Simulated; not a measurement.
Y3ScO6 at 2 levels of theory: results, times and hardware

The system is a periodic cell of composition Y3ScO6. A run at the r²SCAN level (80 atoms, 1×1×1 shifted k mesh) took 7.3 s, on one NVIDIA H100 GPU and 4 threads of an AMD EPYC 7R13 (Zen 3). Every run below took under a minute.

Cell: 80 atoms, space group P1, edges of 10.355 Å, angles of 90°, 13.88 Å³ per atom. Single point with forces, populations and analysis of states, computed with an electronic-structure code. Settings: plane waves to 500 eV with PAW; a 1×1×1 shifted k mesh; no spin polarisation; symmetry off. r²SCAN took 7.3 s on one NVIDIA H100 GPU and 4 threads of an AMD EPYC 7R13 (Zen 3). Result: gap 5.06 eV, largest force 0.093 eV/Å.

Starting cell: 80 atoms, space group P1, edges of 10.355 Å, angles of 90°, 13.88 Å³ per atom. Its atoms' positions may differ from those above. Relaxation of the atoms and part of the cell, run with an electronic-structure code. Further output: populations. Settings: plane waves to 420 eV with PAW; a 1×1×1 shifted k mesh; no spin polarisation; symmetry off. PBEsol took 11 s on one NVIDIA H100 GPU and 4 threads of an AMD EPYC 7R13 (Zen 3). Result: relaxed volume 13.88 Å³/atom, gap 4.47 eV.

The r²SCAN run was launched with:
    dft run in.yaml --threads 4 --pin off --max-ram 42750MiB --runs-dir r --events-out ev --progress --plain --backend cuda --devices 0, --max-vram 37GiB

Times are wall-clock times, each measured once on a host shared with other jobs, which makes it rough. Other jobs may have used the GPU too. The program was a development build of December 2026, and later builds may differ in speed. Gaps are read on the k mesh, which can miss the band edges. Results belong to these settings; their convergence is not shown here.
